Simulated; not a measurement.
# CdAl47N48 at 3 levels of theory: results, times and hardware

The system is a supercell of composition CdAl47N48. A run at the HSE06 level (96 atoms, 1×1×1 shifted k mesh) needed 5.8 min, on 8 threads of an Intel Xeon Platinum 8375C (Ice Lake), building on an earlier run. Every run below took under ten minutes.

Cell: 96 atoms, edges of 10.842, 10.842 and 10.035 Å, angles of 90°, 90° and 120°, 10.64 Å³ per atom. Single points with forces, computed with an electronic-structure code. Settings: spin-polarised; total moment held. Each run used 8 threads of an Intel Xeon Platinum 8375C (Ice Lake).

| Method | Basis | k mesh | Gap (eV) | Largest force (eV/Å) | Net moment (μB) | Wall time | Notes |
| --- | --- | --- | --- | --- | --- | --- | --- |
| PBE | PAW (an earlier set), 420 eV | 2×2×2 shifted | 0.09 | 0.037 | 1.00 | 74 s | started from an earlier run; also populations, field gradients and analysis of states |
| r²SCAN | PAW (an earlier set), 500 eV | 1×1×1 shifted | 0.25 | 0.192 | 1.00 | 42 s |  |
| HSE06 | PAW (an earlier set), 420 eV | 1×1×1 shifted | 0.87 | 0.461 | 1.00 | 5.8 min | started from an earlier run; also populations, field gradients and analysis of states |

No ratio to PBE is drawn for r²SCAN or HSE06, since the runs differ in settings.

The HSE06 run was launched with `dft run input.yaml --threads 8 --pin off --max-ram 19783MiB --backend cpu --events-out ev --progress --plain --runs-dir out`.

Each time is the wall time of a single run on a host shared with other jobs, which makes it rough. The program was a development build of December 2026, and later builds may differ in speed. With spin, its times can include a search for a lower state. Gaps lie between the cell's highest filled and lowest empty level on the k mesh. The results hold for the settings shown, and need not be converged.
